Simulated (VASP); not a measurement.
# What PBE and r²SCAN cost for H2SO4

The system is a crystal of composition H2SO4. A run at the r²SCAN level (14 atoms, 6×6×3 k mesh) needed 27 min in VASP, with 1 MPI rank on an AMD EPYC 7R13 (Zen 3).

Cell: 14 atoms, space group C2, edges of 4.697, 4.697 and 9.068 Å, angles of 113.2°, 113.2° and 58.5°, 10.87 Å³ per atom. Single points with forces, stress and field gradients, run with VASP 6.6.1. Settings: a 6×6×3 k mesh; no spin polarisation.

| Method | Basis | Gap (eV) | Pressure (GPa) | Largest force (eV/Å) | Wall time | Hardware |
| --- | --- | --- | --- | --- | --- | --- |
| PBE | PAW (H, O, S), 520 eV | 6.44 | 5.1 | 0.805 | 4.5 min | 1 MPI rank, Intel Xeon Platinum 8259CL (Cascade Lake) |
| r²SCAN | PAW (H, O, S), 580 eV | 7.10 | 0.0 | 0.022 | 27 min | 1 MPI rank, AMD EPYC 7R13 (Zen 3) |

No cost ratio is given, since the runs differ in hardware and settings. The time of r²SCAN includes a first step with PBE, which took 5.2 min. A busy host probably lengthened the run of r²SCAN.

Each step of the r²SCAN run was launched with `mpirun -np 1 vasp_std > vasp.out`.

Times are wall-clock times, each measured once on a host shared with other jobs, which makes it rough. Gaps are read on the k mesh, which can miss the band edges. Results belong to these settings; their convergence is not shown here.
